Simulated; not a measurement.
# How long does CCSD(T) take for C5H9FSe?

C5H9FSe (SMILES FC1CC[Se]CC1) has 16 atoms, and is taken here as neutral and with spin multiplicity 1. A run at the CCSD(T)/def2-SVP level (161 basis functions) took 81 s, on 4 threads of an Arm Neoverse V1. Every run below took under five minutes.

Neighbour distances: C–Se 1.96 Å, C–F 1.38 Å, C–C 1.52 Å, C–H 1.10 Å. Single points, run with an electronic-structure code. Each one ran with 4 threads of an Arm Neoverse V1.
- MP2 (def2-TZVPP, 360 functions; 15 frozen orbitals): 16 s; energy −2695.34935 hartree, correlation energy −1.37667 hartree
- CCSD(T) (def2-SVP, 161 functions; 15 frozen orbitals): 81 s; energy −2694.55021 hartree, correlation energy −1.21406 hartree

No cost ratio is given, since the runs differ in settings.

Another geometry was used too. Neighbour distances: C–Se 1.97 to 1.98 Å, C–F 1.38 Å, C–C 1.52 to 1.53 Å, C–H 1.09 to 1.10 Å. Single point, run with an electronic-structure code. Settings: def2-SVP (161 functions); no search from other starts. r²SCAN-D4 took 3.3 s on 4 threads of an Arm Neoverse V1. Result: energy −2696.66306 hartree.

The CCSD(T)/def2-SVP run was launched with `dft run input.yaml --threads 4 --pin off --max-ram 7830MiB --events-out events.jsonl --progress --plain --runs-dir runs`.

Each time is the wall time of a single run on a host shared with other jobs, which makes it rough. The program was a development build of December 2026, and later builds may differ in speed. Unless noted, its times include a search for a lower state from other starts. Results belong to these settings; their convergence is not shown here.
